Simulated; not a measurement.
What HF and r²SCAN cost for GaAlSiH5OF

GaAlSiH5OF has 10 atoms, and is taken here as neutral and with spin multiplicity 1. A run at the r²SCAN-D4/def2-SVP level (121 basis functions) finished in 2.3 s, on 2 threads of an Intel Xeon Platinum 8375C (Ice Lake). Every run below took under ten seconds.

Neighbour distances include: Ga–Al 2.68 Å, Ga–F 1.81 Å, Si–O 1.65 Å, Al–O 1.67 Å. Single points, computed with an electronic-structure code. Each one ran with 2 threads of an Intel Xeon Platinum 8375C (Ice Lake).

Method     Basis                     Energy (hartree)  HOMO–LUMO gap (eV)  Wall time  Notes
r²SCAN-D4  def2-SVP (121 functions)  −2634.27244       4.25                2.3 s      no search from other starts
HF         STO-3G (51 functions)     −2600.28602       –                   2.4 s

No cost ratio is given, since the runs differ in settings.

The r²SCAN-D4/def2-SVP run was launched with:
    dft run input.yaml --threads 2 --pin off --max-ram 4350MiB --events-out events.jsonl --progress --plain --runs-dir runs

Times are wall-clock times, each measured once on a shared host, where other jobs can slow it. The program was a development build of December 2026, and later builds may differ in speed. Unless noted, its times include a search for a lower state from other starts. Results belong to these settings; their convergence is not shown here.
